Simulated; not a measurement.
# What PBE and HSE06 cost for KScTe2

The system is a crystal of composition KScTe2. A run at the HSE06 level (4 atoms, 4×4×4 k mesh) needed 4.6 min, on 2 threads of an Arm Neoverse N1.

Cell: 4 atoms, space group P4/mmm, edges of 4.497, 4.497 and 6.139 Å, angles of 90°, 31.04 Å³ per atom. Single points with forces, stress and bands on a path, computed with an electronic-structure code. Settings: no spin polarisation. Each one ran with 2 threads of an Arm Neoverse N1.

| Method | Basis | k mesh | Gap (eV) | Pressure (GPa) | Wall time | Notes |
| --- | --- | --- | --- | --- | --- | --- |
| PBE | PAW, 420 eV | 6×6×4 | none | 0.4 | 15 s | also fields on a grid |
| r²SCAN | PAW, 500 eV | 6×6×4 | none | 0.0 | 24 s |  |
| HSE06 | PAW, 420 eV | 4×4×4 | 0.29 | −0.3 | 4.6 min |  |
| PBE0 | PAW, 420 eV | 4×4×4 | 0.92 | −0.4 | 4.2 min | also fields on a grid |

No ratio to PBE is drawn for r²SCAN, HSE06 or PBE0, since the runs differ in settings.

The starting cell is the same as above. Relaxation of cell and atoms, computed with an electronic-structure code. Settings: plane waves to 420 eV with PAW; a 4×4×4 k mesh; no spin polarisation. HSE06 took 7.3 min on 2 threads of an Arm Neoverse N1. Result: relaxed volume 30.81 Å³/atom, gap 0.31 eV.

Starting cell: 4 atoms, space group P4/mmm, edges of 4.512, 4.512 and 6.159 Å, angles of 90°, 31.34 Å³ per atom. Relaxations of cell and atoms, computed with an electronic-structure code. Settings: a 6×6×4 k mesh; no spin polarisation. Each one ran with 2 threads of an Arm Neoverse N1.

| Method | Basis | Relaxed volume (Å³/atom) | Gap (eV) | Wall time |
| --- | --- | --- | --- | --- |
| PBEsol | PAW, 420 eV | 29.63 | none | 30 s |
| r²SCAN | PAW, 500 eV | 31.04 | none | 60 s |

No cost ratio is given, since the runs differ in settings.

The HSE06 (single point) run was launched with `dft run input.yaml --threads 2 --pin off --max-ram 2211MiB --backend cpu --events-out ev --progress --plain --runs-dir out`.

Times are wall-clock times, each measured once on a host shared with other jobs, which makes it rough. The program was a development build of December 2026, and later builds may differ in speed. Gaps are read on the k mesh, which can miss the band edges. The results hold for the settings shown, and need not be converged.
